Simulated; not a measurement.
Timings for YZr31O63: PBE, HSE06 and more

The system is a supercell of composition YZr31O63. A run at the HSE06 level (95 atoms, 1×1×1 k mesh) took 8.9 min, on 8 threads of an Arm Neoverse V1, building on an earlier run.

Cell: 95 atoms, edges of 10.241, 10.241 and 10.568 Å, angles of 90°, 11.67 Å³ per atom. Single points with forces, run with an electronic-structure code. Settings: spin-polarised; total moment held. Each run used 8 threads of an Arm Neoverse V1.

Method  Basis                         k mesh         Gap (eV)  Largest force (eV/Å)  Net moment (μB)  Wall time  Notes
PBE     PAW (an earlier set), 420 eV  2×2×2 shifted  1.00      0.069                 1.00             4.8 min    started from an earlier run; also populations, field gradients and analysis of states
r²SCAN  PAW (an earlier set), 500 eV  1×1×1          1.31      0.116                 1.00             55 s
HSE06   PAW (an earlier set), 420 eV  1×1×1          1.88      0.183                 1.00             8.9 min    started from an earlier run; also populations, field gradients and analysis of states

No ratio to PBE is drawn for r²SCAN or HSE06, since the runs differ in settings.

The HSE06 run was launched with:
    dft run input.yaml --threads 8 --pin off --max-ram 19783MiB --backend cpu --events-out ev --progress --plain --runs-dir out

Each time is the wall time of a single run on a shared host, where other jobs can slow it. The times of the program are those of a development build of December 2026. With spin, its times can include a search for a lower state. Gaps lie between the cell's highest filled and lowest empty level on the k mesh. The results hold for the settings shown, and need not be converged.
